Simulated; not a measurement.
# The cost of calculations on CH8AlNOSi

CH8AlNOSi (SMILES N[SiH2]C[O][AlH2]) has 13 atoms, and is taken here as neutral and with spin multiplicity 1. A run at the CCSD(T)/def2-TZVPP level (289 basis functions) needed 4.2 min, on 4 threads of an Arm Neoverse V1. Every run below took under five minutes.

Neighbour distances include: Si–N 1.72 Å, Al–O 1.69 Å, Si–C 1.89 Å, C–O 1.41 Å. Single points, run with an electronic-structure code. Hardware for each run: 4 threads of an Arm Neoverse V1.

| Method | Basis | Energy (hartree) | Correlation energy (hartree) | HOMO–LUMO gap (eV) | Dipole (D) | Wall time | Notes |
| --- | --- | --- | --- | --- | --- | --- | --- |
| LDA | def2-TZVPP (289 functions) | −701.34080 | – | 3.82 | – | 1.6 s |  |
| BLYP-D4 | def2-TZVPP (289 functions) | −704.91990 | – | 3.92 | – | 2.6 s |  |
| B97M-V | def2-TZVPP (289 functions) | −704.79906 | – | 4.38 | – | 11 s |  |
| r²SCAN-D4 | def2-TZVPP (289 functions) | −704.81070 | – | 4.51 | 1.13 | 6.5 s | also forces |
| HSE06-D4 | def2-TZVPP (289 functions) | −704.50598 | – | 5.21 | – | 4.2 s |  |
| LC-ωPBE | def2-TZVPP (289 functions) | −704.68379 | – | 10.74 | – | 3.2 s |  |
| PBE0-D4 | def2-TZVPP (289 functions) | −704.52842 | – | 5.98 | – | 3.8 s |  |
| B2PLYP | def2-TZVPP (289 functions) | −704.58964 | – | – | – | 7.0 s | 13 frozen orbitals |
| MP2 | def2-QZVPP (551 functions) | −703.75622 | −0.89180 | – | – | 31 s | 13 frozen orbitals |
| RPA@PBE | def2-TZVPP (289 functions) | −704.18175 | −1.40849 | – | – | 8.0 s | 13 frozen orbitals |
| CCSD(T) | def2-TZVPP (289 functions) | −703.75129 | −0.91216 | – | – | 4.2 min | 13 frozen orbitals |

At the same numerical settings on the same kind of machine, B2PLYP/def2-TZVPP took about 4.2 times as long as LDA/def2-TZVPP, RPA@PBE/def2-TZVPP about 4.9 times and CCSD(T)/def2-TZVPP about 150 times. No ratio to LDA/def2-TZVPP is drawn for r²SCAN-D4/def2-TZVPP or MP2/def2-QZVPP, since the runs differ in settings.

The CCSD(T)/def2-TZVPP run was launched with `dft run in.yaml --threads 4 --pin off --events-out ev --progress --plain --max-ram 10444MiB`.

Times are wall-clock times, each measured once on a host shared with other jobs, which makes it rough. The times of the program are those of a development build of December 2026. Unless noted, its times include a search for a lower state from other starts. The results hold for the settings shown, and need not be converged.
